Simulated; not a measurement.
# The cost of calculations on CH3BClIn

CH3BClIn has 7 atoms, and is taken here as neutral and with spin multiplicity 1. A run at the r²SCAN-D4/def2-SVP level (87 basis functions) finished in 3.0 s, on 1 thread of an Arm Neoverse V1. Every run below took under ten seconds.

Neighbour distances include: In–Cl 2.66 Å, In–C 2.59 Å, In–B 2.82 Å, B–Cl 1.81 Å. Single points, run with an electronic-structure code. Each run used 1 thread of an Arm Neoverse V1.

| Method | Basis | Energy (hartree) | Wall time | Notes |
| --- | --- | --- | --- | --- |
| r²SCAN-D4 | def2-SVP (87 functions) | −714.94934 | 3.0 s | no search from other starts; core potential |
| HF | STO-3G (49 functions) | −6200.98940 | 0.70 s |  |

No ratio is drawn from the two times, since the runs differ in settings.

The r²SCAN-D4/def2-SVP run was launched with `dft run input.yaml --threads 1 --pin off --max-ram 2610MiB --events-out events.jsonl --progress --plain --runs-dir runs`.

Each time is the wall time of a single run on a host shared with other jobs, which makes it rough. The program was a development build of December 2026, and later builds may differ in speed. Unless noted, its times include a search for a lower state from other starts. Results belong to these settings; their convergence is not shown here.
